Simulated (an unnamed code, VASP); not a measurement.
# The cost of calculations on ScGe

The system is a crystal of composition ScGe. A run at the HSE06 level (4 atoms, 4×4×4 k mesh) took 42 s in the unnamed code, on 2 threads of an Arm Neoverse V2.

Cell: 4 atoms, space group Cmcm, edges of 5.434, 5.434 and 3.775 Å, angles of 90°, 90° and 136.7°, 19.11 Å³ per atom. Single points with forces and stress, computed with the unnamed code. Settings: no spin polarisation.

| Method | Basis | k mesh | Gap (eV) | Pressure (GPa) | Largest force (eV/Å) | Wall time | Hardware | Notes |
| --- | --- | --- | --- | --- | --- | --- | --- | --- |
| PBE | PAW, 420 eV | 10×10×10 | none | 0.9 | 0.071 | 1.8 min | 1 thread, AMD EPYC 7R13 (Zen 3) | also analysis of states |
| r²SCAN | PAW, 500 eV | 7×7×7 | none | −0.3 | 0.046 | 27 s | 2 threads, Arm Neoverse V2 | also bands on a path and band characters |
| HSE06 | PAW, 420 eV | 4×4×4 | none | −0.5 | 0.100 | 42 s | 2 threads, Arm Neoverse V2 | also DOS |
| PBE0 | PAW, 420 eV | 4×4×4 | none | −0.9 | 0.110 | 55 s | 2 threads, Arm Neoverse V2 | also DOS and fields on a grid |

No ratio to PBE is drawn for r²SCAN, HSE06 or PBE0, since the runs differ in hardware and settings.

The starting cell is the same as above. Relaxations of cell and atoms, run with VASP 6.6.1. Settings: plane waves to 600 eV with PAW (Ge_d, Sc_sv); a 5×5×5 k mesh; no spin polarisation. Each run used 1 MPI rank on an Intel Xeon Platinum 8259CL (Cascade Lake).

| Method | Relaxed volume (Å³/atom) | Gap (eV) |
| --- | --- | --- |
| PBE | 19.35 | none |
| r²SCAN | 19.13 | none |

The cell relaxes to 19.13 Å³ per atom with r²SCAN, against 19.35 with PBE.

The HSE06 run was launched with `dft run input.yaml --threads 2 --pin off --max-ram 5632MiB --backend cpu --events-out ev --progress --plain --runs-dir out`.

Times are wall-clock times, each measured once on a host shared with other jobs, which makes it rough. The unnamed code was a development build of December 2026, and later builds may differ in speed. Results belong to these settings; their convergence is not shown here.
